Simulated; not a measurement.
# C5H6N2Si at 2 levels of theory: results, times and hardware

C5H6N2Si (SMILES C#Cc1c[nH]nc1[SiH3]) has 14 atoms, and is taken here as neutral and with spin multiplicity 1. A run at the r²SCAN-D4/def2-SVP level (146 basis functions) needed 6.3 s, on 2 threads of an Intel Xeon at 2.5 GHz (Skylake/Cascade Lake).

Neighbour distances include: Si–C 1.87 Å, N–N 1.33 Å, C–N 1.32 to 1.35 Å, C–C 1.20 to 1.42 Å. Single points, run with an electronic-structure code. Hardware for each run: 2 threads of an Intel Xeon at 2.5 GHz (Skylake/Cascade Lake).
- r²SCAN-D4 (def2-SVP, 146 functions; no search from other starts): 6.3 s; energy −592.53028 hartree, HOMO–LUMO gap 4.99 eV
- HF (STO-3G, 50 functions): 0.87 s; energy −583.49082 hartree

No ratio is drawn from the two times, since the runs differ in settings.

The r²SCAN-D4/def2-SVP run was launched with `dft run input.yaml --threads 2 --pin off --max-ram 5220MiB --events-out events.jsonl --progress --plain --runs-dir runs`.

Each time is the wall time of a single run on a host shared with other jobs, which makes it rough. The program was a development build of December 2026, and later builds may differ in speed. Unless noted, its times include a search for a lower state from other starts. Results belong to these settings; their convergence is not shown here.
